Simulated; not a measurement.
# The cost of calculations on CH8AlGaSi

CH8AlGaSi (SMILES C[SiH2][AlH][GaH2]) has 12 atoms, and is taken here as neutral and with spin multiplicity 1. A run at the CCSD(T)/def2-TZVPP level (275 basis functions) took 2.4 min, on 4 threads of an AMD EPYC 7B13 (Zen 3). Every run below took under five minutes.

Neighbour distances include: Ga–Al 2.51 Å, Al–Si 2.46 Å, Si–C 1.88 Å, Ga–H 1.58 Å. Single points, computed with an electronic-structure code. Each one ran with 4 threads of an AMD EPYC 7B13 (Zen 3).

| Method | Basis | Energy (hartree) | Correlation energy (hartree) | HOMO–LUMO gap (eV) | Dipole (D) | Wall time | Notes |
| --- | --- | --- | --- | --- | --- | --- | --- |
| LDA | def2-TZVPP (275 functions) | −2494.01911 | – | 2.70 | – | 1.6 s |  |
| revPBE-D4 | def2-TZVPP (275 functions) | −2499.45808 | – | 2.85 | – | 2.0 s |  |
| B97M-V | def2-TZVPP (275 functions) | −2499.20672 | – | 3.10 | – | 8.5 s |  |
| r²SCAN-D4 | def2-TZVPP (275 functions) | −2499.60664 | – | 3.20 | 1.31 | 4.3 s | also forces |
| BHLYP-D4 | def2-TZVPP (275 functions) | −2499.65884 | – | 6.13 | – | 3.9 s |  |
| HSE06-D4 | def2-TZVPP (275 functions) | −2499.14533 | – | 3.72 | – | 3.8 s |  |
| PBE0-D4 | def2-TZVPP (275 functions) | −2499.16243 | – | 4.48 | – | 3.5 s |  |
| PBE-QIDH | def2-TZVPP (275 functions) | −2498.63472 | – | – | – | 6.0 s | 20 frozen orbitals |
| MP2 | def2-QZVPP (526 functions) | −2497.57962 | −0.88611 | – | – | 25 s | 20 frozen orbitals |
| RPA@PBE | def2-TZVPP (275 functions) | −2497.67461 | −1.11079 | – | – | 4.8 s | 20 frozen orbitals |
| CCSD(T) | def2-TZVPP (275 functions) | −2497.33011 | −0.69493 | – | – | 2.4 min | 20 frozen orbitals |

On like hardware and at like settings, PBE-QIDH/def2-TZVPP took about 3.7 times as long as LDA/def2-TZVPP, RPA@PBE/def2-TZVPP about 3.0 times and CCSD(T)/def2-TZVPP about 89 times. No ratio to LDA/def2-TZVPP is drawn for r²SCAN-D4/def2-TZVPP or MP2/def2-QZVPP, since the runs differ in settings.

The CCSD(T)/def2-TZVPP run was launched with `dft run in.yaml --threads 4 --pin off --events-out ev --progress --plain --max-ram 10444MiB`.

Each time is the wall time of a single run on a host shared with other jobs, which makes it rough. The program was a development build of December 2026, and later builds may differ in speed. Unless noted, its times include a search for a lower state from other starts. Results belong to these settings; their convergence is not shown here.
